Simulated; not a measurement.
# CH2FOTe: results and run times by method

CH2FOTe has 6 atoms, and is taken here with a charge of +1 and with spin multiplicity 1. A run at the r²SCAN-D4/def2-SVP level (78 basis functions) finished in 4.5 s, on 1 thread of an Intel Xeon at 2.5 GHz (Skylake/Cascade Lake). Every run below took under ten seconds.

Neighbour distances: Te–O 2.50 Å, C–F 1.26 Å, C–O 1.16 Å, Te–H 1.63 Å. Single points, run with an electronic-structure code. Hardware for each run: 1 thread of an Intel Xeon at 2.5 GHz (Skylake/Cascade Lake).

| Method | Basis | Energy (hartree) | Wall time | Notes |
| --- | --- | --- | --- | --- |
| r²SCAN-D4 | def2-SVP (78 functions) | −481.83352 | 4.5 s | no search from other starts; core potential |
| HF | STO-3G (44 functions) | −6757.21493 | 1.9 s |  |

No cost ratio is given, since the runs differ in settings.

The r²SCAN-D4/def2-SVP run was launched with `dft run input.yaml --threads 1 --pin off --max-ram 2610MiB --events-out events.jsonl --progress --plain --runs-dir runs`.

Times are wall-clock times, each measured once on a shared host, where other jobs can slow it. The times of the program are those of a development build of December 2026. Unless noted, its times include a search for a lower state from other starts. Results belong to these settings; their convergence is not shown here.
